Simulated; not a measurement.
# How long does RPA@PBE take for Ag4O?

Ag4O has 5 atoms, and is taken here with a charge of −1 and with spin multiplicity 2. A run at the RPA@PBE/def2-TZVPD level (200 basis functions) finished in 20 s, on 4 threads of an Arm Neoverse V2, building on an earlier run.

Neighbour distances: Ag–Ag 2.70 to 2.97 Å, Ag–O 2.18 to 2.25 Å. Single points, run with an electronic-structure code. Settings: def2-TZVPD (200 functions); unrestricted; no search from other starts; core potential; started from an earlier run. Each run used 4 threads of an Arm Neoverse V2.

| Method | Energy (hartree) | Correlation energy (hartree) | Wall time | Notes |
| --- | --- | --- | --- | --- |
| LDA | −661.78102 | – | 3.3 s |  |
| PBE-D4 | −663.29577 | – | 8.5 s | also forces |
| r²SCAN-D4 | −663.46560 | – | 50 s |  |
| BHLYP-D4 | −662.83891 | – | 35 s |  |
| CAM-B3LYP-D4 | −663.11770 | – | 33 s |  |
| PBE0-D4 | −663.18170 | – | 29 s |  |
| MP2 | −661.52056 | −2.17950 | 18 s | 1 frozen orbital |
| RPA@PBE | −662.17959 | −2.99770 | 20 s | 1 frozen orbital |

No ratio to PBE-D4 is drawn for the higher levels, since the runs differ in settings. The highest filled level lies above zero in at least one run, where the extra charge is then held only by the finite basis. ⟨S²⟩ of the unrestricted determinant reaches 1.85, against 0.75 for a pure spin state.

The RPA@PBE run was launched with `dft run in.yaml --threads 4 --pin off --events-out ev --progress --plain --max-ram 4787MiB`.

Each time is the wall time of a single run on a host shared with other jobs, which makes it rough. The times of the program are those of a development build of December 2026. Results belong to these settings; their convergence is not shown here.
